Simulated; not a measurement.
# The cost of calculations on C44H28ClN4Rh

C44H28ClN4Rh has 78 atoms, and is taken here with a charge of +1 and with spin multiplicity 2. A run at the PBE0-D4/def2-SVP level (861 basis functions) finished in 26 s, on one NVIDIA H100 GPU and 4 threads of an AMD EPYC 7R13 (Zen 3). Every run below took under a minute.

Neighbour distances include: Rh–Cl 2.28 Å, Rh–N 2.03 to 2.04 Å, C–N 1.38 Å, C–C 1.37 to 1.50 Å. Single points, run with an electronic-structure code. Settings: def2-SVP (861 functions); unrestricted; no search from other starts; density fitting; core potential. Each one ran with one NVIDIA H100 GPU and 4 threads of an AMD EPYC 7R13 (Zen 3).

| Method | Energy (hartree) | Wall time | Notes |
| --- | --- | --- | --- |
| PBE-D4 | −2479.34666 | 28 s | started from an earlier run |
| r²SCAN-D4 | −2480.69465 | 20 s | started from an earlier run |
| PBE0-D4 | −2479.44519 | 26 s |  |

No ratio to PBE-D4 is drawn for r²SCAN-D4 or PBE0-D4, because of different settings or a start from an earlier run.

The PBE0-D4 run was launched with `dft run in.yaml --threads 4 --pin off --events-out ev --progress --plain --max-ram 66560MiB --backend cuda --devices 0, --max-vram 37GiB`.

Times are wall-clock times, each measured once on a shared host, where other jobs can slow it. Other jobs may have used the GPU too. The program was a development build of December 2026, and later builds may differ in speed. The results hold for the settings shown, and need not be converged.
